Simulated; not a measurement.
# Si64C64H at 2 levels of theory: results, times and hardware

The system is a supercell of composition Si64C64H. A run at the HSE06 level (129 atoms, 1×1×1 shifted k mesh) needed 63 s, on one NVIDIA H100 GPU and 4 threads of an AMD EPYC 7R13 (Zen 3). Every run below took under five minutes.

Cell: 129 atoms, edges of 12.388 Å, angles of 60°, 10.42 Å³ per atom. Single points with forces, run with an electronic-structure code. Settings: a 1×1×1 shifted k mesh; spin-polarised; total moment held. Hardware for each run: one NVIDIA H100 GPU and 4 threads of an AMD EPYC 7R13 (Zen 3).

| Method | Basis | Gap (eV) | Largest force (eV/Å) | Net moment (μB) | Wall time |
| --- | --- | --- | --- | --- | --- |
| r²SCAN | PAW (an earlier set), 500 eV | 0.74 | 0.026 | 1.00 | 9.7 s |
| HSE06 | PAW (an earlier set), 420 eV | – | 0.090 | – | 63 s |

No cost ratio is given, since the runs differ in settings. At one k point in this cell, the results of HSE06 may be off.

Each time is the wall time of a single run on a shared host, where other jobs can slow it. Other jobs may have used the GPU too. The program was a development build of December 2026, and later builds may differ in speed. With spin, its times can include a search for a lower state. Gaps lie between the cell's highest filled and lowest empty level on the k mesh. Results belong to these settings; their convergence is not shown here.
